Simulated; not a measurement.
# What r²SCAN and CCSD(T) cost for C5H5Cl3O

C5H5Cl3O (SMILES CC(C=C=O)C(Cl)(Cl)Cl) has 14 atoms, and is taken here as neutral and with spin multiplicity 1. A run at the CCSD(T)/def2-SVP level (163 basis functions) needed 64 s, on 4 threads of an Arm Neoverse V2. Every run below took under five minutes.

Neighbour distances: C–Cl 1.80 Å, C–O 1.16 Å, C–C 1.32 to 1.56 Å, C–H 1.09 to 1.10 Å. Single points, run with an electronic-structure code. Each one ran with 4 threads of an Arm Neoverse V2.
- MP2 (def2-TZVPP, 382 functions; 21 frozen orbitals): 15 s; energy −1647.31761 hartree, correlation energy −1.62138 hartree
- CCSD(T) (def2-SVP, 163 functions; 21 frozen orbitals): 64 s; energy −1646.29328 hartree, correlation energy −1.37783 hartree

No ratio is drawn from the two times, since the runs differ in settings.

Another geometry was used too. Neighbour distances: C–Cl 1.77 to 1.78 Å, C–O 1.16 Å, C–C 1.29 to 1.54 Å, C–H 1.08 to 1.09 Å. Single point, run with an electronic-structure code. Settings: def2-SVP (163 functions); no search from other starts. r²SCAN-D4 took 2.5 s on 4 threads of an Arm Neoverse V2. Result: energy −1648.46249 hartree.

The CCSD(T)/def2-SVP run was launched with `dft run input.yaml --threads 4 --pin off --max-ram 7830MiB --events-out events.jsonl --progress --plain --runs-dir runs`.

Times are wall-clock times, each measured once on a shared host, where other jobs can slow it. The program was a development build of December 2026, and later builds may differ in speed. Unless noted, its times include a search for a lower state from other starts. The results hold for the settings shown, and need not be converged.
